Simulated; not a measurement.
# How long does CCSD(T) take for SiPNH4F?

SiPNH4F (SMILES F[SiH2]N[PH]) has 8 atoms, and is taken here as neutral and with spin multiplicity 2. A run at the CCSD(T)/def2-SVP level (84 basis functions) took 10 s, on 1 thread of an AMD EPYC 9R45 (Zen 5).

Neighbour distances include: Si–F 1.62 Å, P–N 1.74 Å, Si–N 1.73 Å, P–H 1.43 Å. Single points, run with an electronic-structure code. Settings: unrestricted. Each run used 1 thread of an AMD EPYC 9R45 (Zen 5).
- PBE0 (def2-TZVPD, 199 functions; also forces): 7.5 s; energy −787.58779 hartree, dipole 1.46 D
- MP2 (def2-TZVPP, 202 functions; 12 frozen orbitals): 5.4 s; energy −786.77599 hartree, correlation energy −0.70996 hartree
- CCSD(T) (def2-SVP, 84 functions; 12 frozen orbitals): 10 s; energy −786.24218 hartree, correlation energy −0.60417 hartree

No ratio to PBE0/def2-TZVPD is drawn for MP2/def2-TZVPP or CCSD(T)/def2-SVP, since the runs differ in settings.

Another geometry was used too. Neighbour distances include: Si–F 1.60 Å, P–N 1.69 Å, Si–N 1.73 Å, P–H 1.40 Å. Single point, run with an electronic-structure code. Settings: def2-SVP (84 functions); unrestricted; no search from other starts. r²SCAN-D4 took 1.9 s on 1 thread of an AMD EPYC 9R45 (Zen 5). Result: energy −787.44780 hartree.

The CCSD(T)/def2-SVP run was launched with `dft run input.yaml --threads 1 --pin off --max-ram 2610MiB --events-out events.jsonl --progress --plain --runs-dir runs`.

Each time is the wall time of a single run on a host shared with other jobs, which makes it rough. The times of the program are those of a development build of December 2026. Unless noted, its times include a search for a lower state from other starts. The results hold for the settings shown, and need not be converged.
